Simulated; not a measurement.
# C2HCl2: results and run times by method

C2HCl2 has 5 atoms, and is taken here with a charge of +1 and with spin multiplicity 1. A run at the CCSD(T)/def2-TZVPP level (160 basis functions) finished in 25 s, on 2 threads of an Arm Neoverse V1. Every run below took under a minute.

Neighbour distances: C–Cl 1.55 to 1.62 Å, C–H 1.10 Å. No bond of normal length joins CCl and CHCl, which come within 2.64 Å. Single points, computed with an electronic-structure code. Settings: def2-TZVPP (160 functions). Each one ran with 2 threads of an Arm Neoverse V1.

| Method | Energy (hartree) | Correlation energy (hartree) | HOMO–LUMO gap (eV) | Wall time | Notes |
| --- | --- | --- | --- | --- | --- |
| PBE-D4 | −996.22273 | – | – | 1.8 s |  |
| r²SCAN-D4 | −996.57351 | – | – | 3.1 s |  |
| B3LYP-D4 | −996.71492 | – | – | 2.1 s |  |
| PBE0-D4 | −996.27799 | – | 3.50 | 2.0 s |  |
| ωB97M-V | −996.60480 | – | – | 6.5 s |  |
| CCSD(T) | −995.53300 | −0.74182 | – | 25 s | 12 frozen orbitals |

On like hardware and at like settings, r²SCAN-D4 took about 1.8 times as long as PBE-D4, ωB97M-V about 3.7 times and CCSD(T) about 14 times.

The CCSD(T) run was launched with `dft run in.yaml --threads 2 --pin off --events-out ev --progress --plain --max-ram 4352MiB`.

Times are wall-clock times, each measured once on a shared host, where other jobs can slow it. The program was a development build of December 2026, and later builds may differ in speed. Unless noted, its times include a search for a lower state from other starts. Results belong to these settings; their convergence is not shown here.
